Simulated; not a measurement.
# How long does r²SCAN take for C5H6BCl?

C5H6BCl (SMILES CC1=CC(Cl)=CB1) has 13 atoms, and is taken here as neutral and with spin multiplicity 1. A run at the r²SCAN-D4/def2-SVP level (132 basis functions) finished in 1.4 s, on 2 threads of an Intel Xeon 6975P-C (Granite Rapids). Every run below took under ten seconds.

Neighbour distances include: C–Cl 1.71 Å, C–C 1.34 to 1.49 Å, B–C 1.55 to 1.60 Å, C–H 1.08 to 1.09 Å. Single points, computed with an electronic-structure code. Hardware for each run: 2 threads of an Intel Xeon 6975P-C (Granite Rapids).

| Method | Basis | Energy (hartree) | HOMO–LUMO gap (eV) | Wall time | Notes |
| --- | --- | --- | --- | --- | --- |
| r²SCAN-D4 | def2-SVP (132 functions) | −678.66704 | 1.86 | 1.4 s | no search from other starts |
| HF | STO-3G (45 functions) | −669.40784 | – | 0.28 s |  |

No cost ratio is given, since the runs differ in settings.

The r²SCAN-D4/def2-SVP run was launched with `dft run input.yaml --threads 2 --pin off --max-ram 5220MiB --events-out events.jsonl --progress --plain --runs-dir runs`.

Each time is the wall time of a single run on a host shared with other jobs, which makes it rough. The times of the program are those of a development build of December 2026. Unless noted, its times include a search for a lower state from other starts. The results hold for the settings shown, and need not be converged.
